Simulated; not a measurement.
# C2HBNaO at 4 levels of theory: results, times and hardware

C2HBNaO (SMILES O=BC#[C][NaH-]) has 6 atoms, and is taken here with a charge of −1 and with spin multiplicity 1. A run at the CCSD(T)/def2-SVPD level (109 basis functions) needed 3.6 s, on 2 threads of an Arm Neoverse V1. Every run below took under ten seconds.

Neighbour distances include: Na–C 2.40 Å, B–O 1.22 Å, C–C 1.25 Å, B–C 1.46 Å. Single points, run with an electronic-structure code. Hardware for each run: 2 threads of an Arm Neoverse V1.

| Method | Basis | Energy (hartree) | Correlation energy (hartree) | HOMO–LUMO gap (eV) | Wall time | Notes |
| --- | --- | --- | --- | --- | --- | --- |
| PBE0 | def2-TZVPD (195 functions) | −338.96141 | – | 3.98 | 5.1 s | also forces |
| MP2 | def2-TZVPPD (203 functions) | −338.61770 | −0.81169 | – | 4.5 s | 5 frozen orbitals |
| CCSD(T) | def2-SVPD (109 functions) | −338.14589 | −0.59646 | – | 3.6 s | 5 frozen orbitals |

No ratio to PBE0/def2-TZVPD is drawn for MP2/def2-TZVPPD or CCSD(T)/def2-SVPD, since the runs differ in settings.

Another geometry was used too. Neighbour distances include: Na–C 2.27 Å, B–O 1.22 Å, C–C 1.23 Å, B–C 1.46 Å. Single point, run with an electronic-structure code. Settings: def2-SVPD (109 functions); no search from other starts. r²SCAN-D4 took 2.0 s on 2 threads of an Arm Neoverse V1. Result: energy −338.87704 hartree.

The CCSD(T)/def2-SVPD run was launched with `dft run input.yaml --threads 2 --pin off --max-ram 4350MiB --events-out events.jsonl --progress --plain --runs-dir runs`.

Each time is the wall time of a single run on a host shared with other jobs, which makes it rough. The times of the program are those of a development build of December 2026. Unless noted, its times include a search for a lower state from other starts. The results hold for the settings shown, and need not be converged.
